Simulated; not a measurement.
# BSiH2F2 at 4 levels of theory: results, times and hardware

BSiH2F2 (SMILES B[Si](F)F) has 6 atoms, and is taken here as neutral and with spin multiplicity 2. A run at the MP2/def2-TZVPP level (163 basis functions) needed 4.5 s, on 2 threads of an Intel Xeon Platinum 8259CL (Cascade Lake). Every run below took under ten seconds.

Neighbour distances: Si–F 1.60 Å, B–Si 1.89 Å, B–H 1.18 Å. Single points, computed with an electronic-structure code. Settings: unrestricted. Each one ran with 2 threads of an Intel Xeon Platinum 8259CL (Cascade Lake).

| Method | Basis | Energy (hartree) | Correlation energy (hartree) | Dipole (D) | Wall time | Notes |
| --- | --- | --- | --- | --- | --- | --- |
| PBE0 | def2-TZVPD (178 functions) | −515.04668 | – | 0.08 | 5.7 s | also forces |
| MP2 | def2-TZVPP (163 functions) | −514.53362 | −0.70044 | – | 4.5 s | 8 frozen orbitals |
| CCSD(T) | def2-SVP (70 functions) | −514.00280 | −0.57301 | – | 6.0 s | 8 frozen orbitals |

No ratio to PBE0/def2-TZVPD is drawn for MP2/def2-TZVPP or CCSD(T)/def2-SVP, since the runs differ in settings.

Another geometry was used too. Neighbour distances: Si–F 1.61 Å, B–Si 1.86 Å, B–H 1.17 Å. Single point, run with an electronic-structure code. Settings: def2-SVP (70 functions); unrestricted; no search from other starts. r²SCAN-D4 took 2.3 s on 2 threads of an Intel Xeon Platinum 8259CL (Cascade Lake). Result: energy −514.87097 hartree.

The MP2/def2-TZVPP run was launched with `dft run input.yaml --threads 2 --pin off --max-ram 4350MiB --events-out events.jsonl --progress --plain --runs-dir runs`.

Times are wall-clock times, each measured once on a host shared with other jobs, which makes it rough. The program was a development build of December 2026, and later builds may differ in speed. Unless noted, its times include a search for a lower state from other starts. The results hold for the settings shown, and need not be converged.
